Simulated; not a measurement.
How long does PBE0 take for C16H18N2S?

C16H18N2S has 37 atoms, and is taken here with a charge of +1 and with spin multiplicity 2. A run at the PBE0-D4/def2-TZVP level (703 basis functions) needed 15 s, on one NVIDIA H100 GPU and 2 threads of an AMD EPYC 7R13 (Zen 3).

Neighbour distances include: C–S 1.84 Å, N–N 1.27 Å, C–N 1.41 Å, C–C 1.39 to 1.54 Å. Single points, run with an electronic-structure code. Settings: def2-TZVP (703 functions); unrestricted; no search from other starts; density fitting. Each run used one NVIDIA H100 GPU and 2 threads of an AMD EPYC 7R13 (Zen 3).

Method     Energy (hartree)  Wall time  Notes
PBE-D4     −1127.14084       10 s       started from an earlier run
revPBE-D4  −1128.06333       11 s       started from an earlier run
PBE0-D4    −1127.20999       15 s

No ratio to PBE-D4 is drawn for PBE0-D4, since the runs differ in settings.

The PBE0-D4 run was launched with:
    dft run in.yaml --threads 2 --pin off --events-out ev --progress --plain --max-ram 22528MiB --backend cuda --devices 0, --max-vram 18GiB

Times are wall-clock times, each measured once on a host shared with other jobs, which makes it rough. Other jobs may have used the GPU too. The times of the program are those of a development build of December 2026. The results hold for the settings shown, and need not be converged.
